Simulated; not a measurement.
# The cost of calculations on C3H8ClSi

C3H8ClSi (SMILES C[CH]C[SiH2]Cl) has 13 atoms, and is taken here as neutral and with spin multiplicity 2. A run at the r²SCAN-D4/def2-SVP level (118 basis functions) needed 3.9 s, on 2 threads of an Arm Neoverse V2. Every run below took under ten seconds.

Neighbour distances include: Si–Cl 2.01 Å, Si–C 1.93 Å, C–C 1.47 to 1.48 Å, Si–H 1.46 Å. Single points, computed with an electronic-structure code. Settings: unrestricted. Each one ran with 2 threads of an Arm Neoverse V2.
- r²SCAN-D4 (def2-SVP, 118 functions; no search from other starts): 3.9 s; energy −868.37152 hartree
- HF (STO-3G, 41 functions): 0.24 s; energy −857.08587 hartree

No cost ratio is given, since the runs differ in settings.

The r²SCAN-D4/def2-SVP run was launched with `dft run input.yaml --threads 2 --pin off --max-ram 4350MiB --events-out events.jsonl --progress --plain --runs-dir runs`.

Times are wall-clock times, each measured once on a shared host, where other jobs can slow it. The times of the program are those of a development build of December 2026. Unless noted, its times include a search for a lower state from other starts. The results hold for the settings shown, and need not be converged.
